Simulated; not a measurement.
# The cost of calculations on Sr8Zr7GaO24

The system is a supercell of composition Sr8Zr7GaO24. A run at the HSE06 level (40 atoms, 1×1×1 shifted k mesh) finished in 2.0 min, on 8 threads of an Intel Xeon 6975P-C (Granite Rapids). Every run below took under five minutes.

Starting cell: 40 atoms, edges of 8.260 Å, angles of 90°, 14.09 Å³ per atom. Relaxation of the atoms, run with an electronic-structure code. Further output: populations and fields on a grid. Settings: plane waves to 420 eV with PAW; a 1×1×1 shifted k mesh; spin-polarised; symmetry off. PBEsol took 2.9 min on 8 threads of an Intel Xeon 6975P-C (Granite Rapids). Result: gap 0.11 eV, net moment 1.00 μB.

Cell: 40 atoms, edges of 8.260 Å, angles of 90°, 14.09 Å³ per atom. Its atoms' positions may differ from those above. Single point with forces, populations, fields on a grid and analysis of states, run with an electronic-structure code. Settings: plane waves to 420 eV with PAW; a 1×1×1 shifted k mesh; spin-polarised; symmetry off. HSE06 took 2.0 min on 8 threads of an Intel Xeon 6975P-C (Granite Rapids). Result: gap 0.72 eV, largest force 1.546 eV/Å, net moment 1.00 μB.

At one k point in this cell, the results of HSE06 may be off. The forces show that the atoms are well away from equilibrium.

The HSE06 run was launched with `dft run in.yaml --threads 8 --pin off --max-ram 13300MiB --runs-dir r --events-out ev --progress --plain`.

Times are wall-clock times, each measured once on a host shared with other jobs, which makes it rough. The times of the program are those of a development build of December 2026. With spin, its times can include a search for a lower state. Gaps lie between the cell's highest filled and lowest empty level on the k mesh. The 1×1×1 mesh is coarse, and a denser one would cost more. Results belong to these settings; their convergence is not shown here.
